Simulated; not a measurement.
# What PBE and CCSD(T) cost for C3H11BSi

C3H11BSi (SMILES C[SiH2]B(C)C) has 16 atoms, and is taken here as neutral and with spin multiplicity 1. A run at the CCSD(T)/def2-TZVPP level (320 basis functions) needed 16 min, on 4 threads of an Arm Neoverse V2.

Neighbour distances include: Si–C 1.88 Å, B–Si 2.03 Å, B–C 1.56 Å, Si–H 1.50 Å. Single points, run with an electronic-structure code. Each run used 4 threads of an Arm Neoverse V2.

| Method | Basis | Energy (hartree) | Correlation energy (hartree) | HOMO–LUMO gap (eV) | Dipole (D) | Wall time | Notes |
| --- | --- | --- | --- | --- | --- | --- | --- |
| PBE-D4 | def2-TZVPP (320 functions) | −434.97980 | – | 3.98 | 1.13 | 3.0 s | also forces |
| r²SCAN-D4 | def2-TZVPP (320 functions) | −435.22646 | – | 4.53 | 1.13 | 5.5 s | also forces |
| B3LYP-D4 | def2-TZVPP (320 functions) | −435.40496 | – | 5.79 | 1.10 | 6.0 s | also forces |
| PBE0-D4 | def2-TZVPP (320 functions) | −435.04430 | – | 6.14 | – | 3.5 s |  |
| ωB97X-V | def2-TZVPP (320 functions) | −435.26386 | – | 10.67 | – | 9.0 s |  |
| B2PLYP | def2-TZVPP (320 functions) | −435.07445 | – | – | – | 7.0 s | 9 frozen orbitals |
| MP2 | def2-QZVPP (628 functions) | −434.52054 | −0.81153 | – | – | 34 s | 9 frozen orbitals |
| CCSD(T) | def2-TZVPP (320 functions) | −434.55824 | −0.86505 | – | – | 16 min | 9 frozen orbitals |

With matching settings and hardware, r²SCAN-D4/def2-TZVPP took about 1.9 times as long as PBE-D4/def2-TZVPP, and B3LYP-D4/def2-TZVPP about 2.0 times. No ratio to PBE-D4/def2-TZVPP is drawn for the other higher levels, since the runs differ in settings.

The CCSD(T)/def2-TZVPP run was launched with `dft run in.yaml --threads 4 --pin off --events-out ev --progress --plain --max-ram 10444MiB`.

Times are wall-clock times, each measured once on a host shared with other jobs, which makes it rough. The program was a development build of December 2026, and later builds may differ in speed. Unless noted, its times include a search for a lower state from other starts. Results belong to these settings; their convergence is not shown here.
